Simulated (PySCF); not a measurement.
C6H6N2 at 2 levels of theory: results, times and hardware

C6H6N2 (SMILES C=CC=NC(=C)C#N) has 14 atoms, and is taken here as neutral and with spin multiplicity 1. An NMR calculation at the PBE0/pcSseg-1 level (166 basis functions) took 24 s in PySCF, on 1 thread of an Intel Xeon Platinum 8488C (Sapphire Rapids). Every run below took under a minute.

Neighbour distances: C–N 1.15 to 1.38 Å, C–C 1.33 to 1.45 Å, C–H 1.07 to 1.09 Å. NMR calculations with field gradients and a triplet excitation, computed with PySCF 2.14.0 (with in-house routines). Settings: density fitting. Each run used 1 thread of an Intel Xeon Platinum 8488C (Sapphire Rapids).

Method  Basis                      Mean C shielding (ppm)  Mean H shielding (ppm)  HOMO–LUMO gap (eV)  Wall time
OLYP    def2-SVPD (208 functions)  68.1                    25.46                   2.77                44 s
PBE0    pcSseg-1 (166 functions)   49.1                    25.22                   4.82                24 s

No cost ratio is given, since the runs differ in settings.

Times are wall-clock times, each measured once on a shared host, where other jobs can slow it. Results belong to these settings; their convergence is not shown here.
